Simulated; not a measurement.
# C3H3ClF2O at 2 levels of theory: results, times and hardware

C3H3ClF2O (SMILES FC1(F)OCC1Cl) has 10 atoms, and is taken here as neutral and with spin multiplicity 1. A run at the r²SCAN-D4/def2-SVP level (117 basis functions) needed 2.0 s, on 2 threads of an Intel Xeon at 2.7 GHz. Every run below took under ten seconds.

Neighbour distances include: C–Cl 1.76 Å, C–F 1.34 to 1.35 Å, C–O 1.37 to 1.44 Å, C–C 1.54 Å. Single points, computed with an electronic-structure code. Each one ran with 2 threads of an Intel Xeon at 2.7 GHz.
- r²SCAN-D4 (def2-SVP, 117 functions; no search from other starts): 2.0 s; energy −850.55185 hartree
- HF (STO-3G, 42 functions): 0.32 s; energy −838.45683 hartree

No cost ratio is given, since the runs differ in settings.

The r²SCAN-D4/def2-SVP run was launched with `dft run input.yaml --threads 2 --pin off --max-ram 4350MiB --events-out events.jsonl --progress --plain --runs-dir runs`.

Each time is the wall time of a single run on a shared host, where other jobs can slow it. The times of the program are those of a development build of December 2026. Unless noted, its times include a search for a lower state from other starts. The results hold for the settings shown, and need not be converged.
